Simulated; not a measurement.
# What PBE and HSE06 cost for Sn3H2

Sn3H2 has 5 atoms, and is taken here as neutral and with spin multiplicity 5, which need not be its ground state. A run at the HSE06-D4/def2-TZVP level (162 basis functions) finished in 8.5 s, on 4 threads of an Arm Neoverse N1, building on an earlier run. Every run below took under a minute.

Neighbour distances: Sn–Sn 3.12 to 3.30 Å, Sn–H 2.01 to 2.02 Å. Single points, run with an electronic-structure code. Settings: unrestricted; no search from other starts. Each one ran with 4 threads of an Arm Neoverse N1.

| Method | Basis | Energy (hartree) | Wall time | Notes |
| --- | --- | --- | --- | --- |
| LDA | def2-TZVP (162 functions) | −643.03883 | 2.1 s | core potential; started from an earlier run |
| PBE-D4 | def2-TZVP (162 functions) | −644.06724 | 4.0 s | core potential; started from an earlier run |
| r²SCAN-D4 | def2-TZVP (162 functions) | −644.30611 | 11 s | core potential; started from an earlier run |
| HF | STO-3G (83 functions) | −17890.87645 | 3.4 s |  |
| HSE06-D4 | def2-TZVP (162 functions) | −644.08129 | 8.5 s | core potential; started from an earlier run |
| PBE0-D4 | def2-TZVP (162 functions) | −644.08483 | 8.0 s | core potential; started from an earlier run |

No ratio to PBE-D4/def2-TZVP is drawn for r²SCAN-D4/def2-TZVP, HSE06-D4/def2-TZVP or PBE0-D4/def2-TZVP, because of a start from an earlier run.

The HSE06-D4/def2-TZVP run was launched with `dft run in.yaml --threads 4 --pin off --events-out ev --progress --plain --max-ram 8704MiB`.

Each time is the wall time of a single run on a host shared with other jobs, which makes it rough. The program was a development build of December 2026, and later builds may differ in speed. Results belong to these settings; their convergence is not shown here.
